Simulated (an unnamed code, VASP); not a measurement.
How long does r²SCAN take for ScF2?

The system is a crystal of composition ScF2. A relaxation of cell and atoms at the r²SCAN level (3 atoms, 14×14×14 k mesh) finished in 44 s in the unnamed code, on 1 thread of an Intel Xeon 6975P-C (Granite Rapids).

Starting cell: 3 atoms, space group Fm-3m, edges of 3.795 Å, angles of 60°, 12.89 Å³ per atom. Relaxation of cell and atoms, run with the unnamed code. Further output: populations. Settings: plane waves to 500 eV with PAW; a 14×14×14 k mesh; spin-polarised. r²SCAN took 44 s on 1 thread of an Intel Xeon 6975P-C (Granite Rapids). Result: relaxed volume 11.96 Å³/atom, no gap, net moment 1.00 μB.

Another cell: 3 atoms, space group Fm-3m, edges of 3.747 Å, angles of 60°, 12.40 Å³ per atom. Single point with populations, computed with VASP 6.6.1. Settings: plane waves to 600 eV with PAW (F, Sc_sv); a 14×14×14 k mesh; spin-polarised; PBE. Result: no gap, pressure 0.1 GPa, net moment 1.00 μB.

A busy host probably lengthened the run of PBE.

The r²SCAN run was launched with:
    dft run input.yaml --threads 1 --pin off --max-ram 2560MiB --backend cpu --events-out ev --progress --plain --runs-dir out

Times are wall-clock times, each measured once on a host shared with other jobs, which makes it rough. The unnamed code was a development build of December 2026, and later builds may differ in speed. With spin, its times can include a search for a lower state. Some runs may not have reached the lowest state. The results hold for the settings shown, and need not be converged.
